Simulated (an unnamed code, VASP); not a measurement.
CsPtH3 at 2 levels of theory: results, times and hardware

The system is a crystal of composition CsPtH3. A relaxation of cell and atoms at the r²SCAN+rVV10 level (5 atoms, 6×6×6 k mesh) finished in 3.6 min in VASP, with 1 MPI rank on an Intel Xeon.

Starting cell: 5 atoms, space group Pm-3m, edges of 3.968 Å, angles of 90°, 12.50 Å³ per atom. Relaxation of cell and atoms, computed with VASP 6.6.1. Settings: plane waves to 550 eV with PAW (Cs_sv, H, Pt); a 6×6×6 k mesh; no spin polarisation. r²SCAN+rVV10 took 3.6 min with 1 MPI rank on an Intel Xeon. Result: relaxed volume 12.83 Å³/atom, no gap.

The time of r²SCAN+rVV10 includes a first relaxation with PBE, which took 26 s.

Starting cell: 10 atoms, space group P1, edges of 3.954, 7.937 and 3.981 Å, angles of 91.1°, 90° and 90°, 12.49 Å³ per atom. Relaxation of cell and atoms, computed with the unnamed code. Settings: plane waves to 420 eV with PAW; a 4×2×4 k mesh; no spin polarisation; PBEsol. Result: relaxed volume 14.01 Å³/atom, no gap.

Each step of the r²SCAN+rVV10 run was launched with:
    mpirun -np 1 vasp_std > vasp.out

Times are wall-clock times, each measured once on a shared host, where other jobs can slow it. Results belong to these settings; their convergence is not shown here.
